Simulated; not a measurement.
# Timings for NiO5: PBE and r²SCAN

The system is a crystal of composition NiO5. A run at the r²SCAN level (6 atoms, 10×10×10 k mesh) needed 2.5 min, on 1 thread of an Intel Xeon 6975P-C (Granite Rapids). Every run below took under five minutes.

Starting cell: 6 atoms, space group Immm, edges of 5.217 Å, angles of 139.5°, 99.2° and 94.6°, 14.40 Å³ per atom. Relaxation of cell and atoms, computed with an electronic-structure code. Further output: populations. Settings: plane waves to 420 eV with PAW; a 6×6×6 k mesh; spin-polarised. PBE took 2.2 min on 1 thread of an Intel Xeon 6975P-C (Granite Rapids). Result: relaxed volume 17.12 Å³/atom, no gap, net moment 0.61 μB.

Another cell: 6 atoms, space group Immm, edges of 5.798 Å, angles of 143.8°, 104.8° and 86.4°, 17.95 Å³ per atom. Single point with forces, stress and populations, run with an electronic-structure code. Settings: plane waves to 500 eV with PAW; a 10×10×10 k mesh; spin-polarised. r²SCAN took 2.5 min on 1 thread of an Intel Xeon 6975P-C (Granite Rapids). Result: no gap, pressure −2.6 GPa, largest force 0.963 eV/Å, net moment 1.00 μB.

The forces show that the atoms are well away from equilibrium.

The r²SCAN run was launched with `dft run input.yaml --threads 1 --pin off --max-ram 2560MiB --backend cpu --events-out ev --progress --plain --runs-dir out`.

Times are wall-clock times, each measured once on a host shared with other jobs, which makes it rough. The program was a development build of December 2026, and later builds may differ in speed. With spin, its times can include a search for a lower state. Some runs may not have reached the lowest state. Results belong to these settings; their convergence is not shown here.
